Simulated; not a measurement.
# KAlO2: results and run times by method

The system is a crystal of composition KAlO2. A run at the HSE06 level (4 atoms, 6×6×4 k mesh) finished in 17 s, on 4 threads of an Intel Xeon 6975P-C (Granite Rapids). Every run below took under a minute.

Cell: 4 atoms, space group P4/mmm, edges of 3.362, 3.362 and 4.488 Å, angles of 90°, 12.68 Å³ per atom. Single points with forces, stress and bands on a path, computed with an electronic-structure code. Settings: no spin polarisation. Hardware for each run: 4 threads of an Intel Xeon 6975P-C (Granite Rapids).

| Method | Basis | k mesh | Gap (eV) | Pressure (GPa) | Wall time | Notes |
| --- | --- | --- | --- | --- | --- | --- |
| PBE | PAW, 420 eV | 8×8×6 | none | 2.2 | 0.65 s | also fields on a grid |
| r²SCAN | PAW, 500 eV | 8×8×6 | none | −1.8 | 1.5 s |  |
| HSE06 | PAW, 420 eV | 6×6×4 | none | −3.0 | 17 s |  |

No ratio to PBE is drawn for r²SCAN or HSE06, since the runs differ in settings.

The HSE06 run was launched with `dft run input.yaml --threads 4 --pin off --max-ram 3686MiB --backend cpu --events-out ev --progress --plain --runs-dir out`.

Each time is the wall time of a single run on a shared host, where other jobs can slow it. The program was a development build of December 2026, and later builds may differ in speed. Results belong to these settings; their convergence is not shown here.
